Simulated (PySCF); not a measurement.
# What LC-ωPBE and CAM-B3LYP cost for C9H16OSi

C9H16OSi (SMILES C[Si](C)(C)C1=CCCCC1=O) has 27 atoms, and is taken here as neutral and with spin multiplicity 1. An NMR calculation at the CAM-B3LYP/6-31G* level (190 basis functions) finished in 63 s in PySCF, on 1 thread of an Arm Neoverse V1.

Neighbour distances: Si–C 1.91 Å, C–O 1.21 Å, C–C 1.34 to 1.52 Å, C–H 1.08 to 1.10 Å. NMR calculations, run with PySCF 2.14.0 (with in-house routines). Settings: 6-31G* (190 functions); density fitting. Each run used 1 thread of an Arm Neoverse V1.

| Method | Mean C shielding (ppm) | Mean H shielding (ppm) | HOMO–LUMO gap (eV) | Wall time |
| --- | --- | --- | --- | --- |
| CAM-B3LYP | 131.6 | 31.13 | 8.17 | 63 s |
| LC-ωPBE | 136.9 | 31.15 | 10.58 | 93 s |

Times are wall-clock times, each measured once on a host shared with other jobs, which makes it rough. Results belong to these settings; their convergence is not shown here.
